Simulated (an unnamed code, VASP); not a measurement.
# Timings for Ca3Co2Si4F6: r²SCAN

The system is an interface cell of composition Ca3Co2Si4F6. A relaxation of the atoms at the r²SCAN+rVV10 level (15 atoms, 8×8×1 k mesh) needed 2.2 min in the unnamed code, on 4 threads of an Intel Xeon Platinum 8375C (Ice Lake).

Starting cell: 15 atoms, edges of 3.832, 3.832 and 26.366 Å, angles of 90°, 90° and 120°. Relaxation of the atoms, run with the unnamed code. Settings: plane waves to 500 eV with PAW (an earlier set); an 8×8×1 k mesh; no spin polarisation. r²SCAN+rVV10 took 2.2 min on 4 threads of an Intel Xeon Platinum 8375C (Ice Lake). Result: no gap.

Another structure of this composition, at the start: 15 atoms, edges of 3.766, 3.766 and 25.803 Å, angles of 90°, 90° and 120°. Relaxation of the atoms, run with VASP 6.6.1. Settings: plane waves to 520 eV with PAW (Ca_sv, Co, F, Si); a 12×12×1 k mesh; no spin polarisation; LDA. Result: no gap.

The r²SCAN+rVV10 run was launched with `dft run input.yaml --threads 4 --pin off --max-ram 11264MiB --backend cpu --events-out ev --progress --plain --runs-dir out`.

Times are wall-clock times, each measured once on a host shared with other jobs, which makes it rough. The times of the unnamed code are those of a development build of December 2026. The results hold for the settings shown, and need not be converged.
